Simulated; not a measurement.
# Timings for ZnO4: PBE and r²SCAN

The system is a crystal of composition ZnO4. A run at the r²SCAN level (10 atoms, 6×6×8 k mesh) took 77 s, on 1 thread of an Intel Xeon at 2.5 GHz (Skylake/Cascade Lake).

Starting cell: 10 atoms, space group P4_2/mnm, edges of 5.200, 5.200 and 3.600 Å, angles of 90°, 9.73 Å³ per atom. Relaxation of cell and atoms, computed with an electronic-structure code. Settings: plane waves to 420 eV with PAW; a 3×3×5 k mesh; no spin polarisation. PBE took 81 s on 1 thread of an Intel Xeon at 2.5 GHz (Skylake/Cascade Lake). Result: relaxed volume 12.66 Å³/atom, no gap.

Another cell: 10 atoms, space group P4_2/mnm, edges of 5.791, 5.791 and 3.798 Å, angles of 90°, 12.74 Å³ per atom. Single point with forces and stress, computed with an electronic-structure code. Settings: plane waves to 500 eV with PAW; a 6×6×8 k mesh; no spin polarisation. r²SCAN took 77 s on 1 thread of an Intel Xeon at 2.5 GHz (Skylake/Cascade Lake). Result: no gap, pressure −4.8 GPa, largest force 0.299 eV/Å.

The r²SCAN run was launched with `dft run input.yaml --threads 1 --pin off --max-ram 2560MiB --backend cpu --events-out ev --progress --plain --runs-dir out`.

Each time is the wall time of a single run on a shared host, where other jobs can slow it. The times of the program are those of a development build of December 2026. The results hold for the settings shown, and need not be converged.
